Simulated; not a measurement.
# Timings for As2P: PBE, PBE0 and more

As2P has 3 atoms, and is taken here with a charge of −1 and with spin multiplicity 3, which need not be its ground state. A run at the PBE0-D4/def2-TZVPD level (151 basis functions) needed 3.2 s, on 4 threads of an Arm Neoverse V2. Every run below took under ten seconds.

Neighbour distances: As–As 2.46 Å, As–P 2.19 Å. Single points, computed with an electronic-structure code. Settings: def2-TZVPD (151 functions); unrestricted; no search from other starts. Each one ran with 4 threads of an Arm Neoverse V2.
- PBE-D4 (started from an earlier run): 1.7 s; energy −4812.36748 hartree
- r²SCAN-D4 (started from an earlier run): 5.5 s; energy −4813.14441 hartree
- PBE0-D4: 3.2 s; energy −4812.51885 hartree

No ratio to PBE-D4 is drawn for r²SCAN-D4 or PBE0-D4, because of different settings or a start from an earlier run. The highest filled level lies above zero in at least one run, where the extra charge is then held only by the finite basis.

The PBE0-D4 run was launched with `dft run in.yaml --threads 4 --pin off --events-out ev --progress --plain --max-ram 3916MiB`.

Times are wall-clock times, each measured once on a host shared with other jobs, which makes it rough. The times of the program are those of a development build of December 2026. The results hold for the settings shown, and need not be converged.
